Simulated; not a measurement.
# TiAl46N48 at 3 levels of theory: results, times and hardware

The system is a supercell of composition TiAl46N48 with a charge of −2 per cell. A run at the HSE06 level (95 atoms, 1×1×1 shifted k mesh) took 12 s, on one NVIDIA H100 GPU and 4 threads of an AMD EPYC 7R13 (Zen 3), building on an earlier run. Every run below took under a minute.

Cell: 95 atoms, edges of 10.842, 10.842 and 10.035 Å, angles of 90°, 90° and 120°, 10.75 Å³ per atom. Single points with forces, run with an electronic-structure code. Settings: a 1×1×1 shifted k mesh; no spin polarisation. Hardware for each run: one NVIDIA H100 GPU and 4 threads of an AMD EPYC 7R13 (Zen 3).
- PBE (plane waves to 420 eV with PAW (an earlier set); started from an earlier run): 2.1 s; gap 2.42 eV, largest force 0.017 eV/Å
- r²SCAN (plane waves to 500 eV with PAW (an earlier set)): 2.5 s; gap 2.74 eV, largest force 0.212 eV/Å
- HSE06 (plane waves to 420 eV with PAW (an earlier set); started from an earlier run; also populations and analysis of states): 12 s; gap 3.82 eV, largest force 0.428 eV/Å

No ratio to PBE is drawn for r²SCAN or HSE06, since the runs differ in settings. From PBE to HSE06 the gap goes from 2.42 to 3.82 eV.

Each time is the wall time of a single run on a host shared with other jobs, which makes it rough. Other jobs may have used the GPU too. The times of the program are those of a development build of December 2026. Gaps lie between the cell's highest filled and lowest empty level on the k mesh. The results hold for the settings shown, and need not be converged.
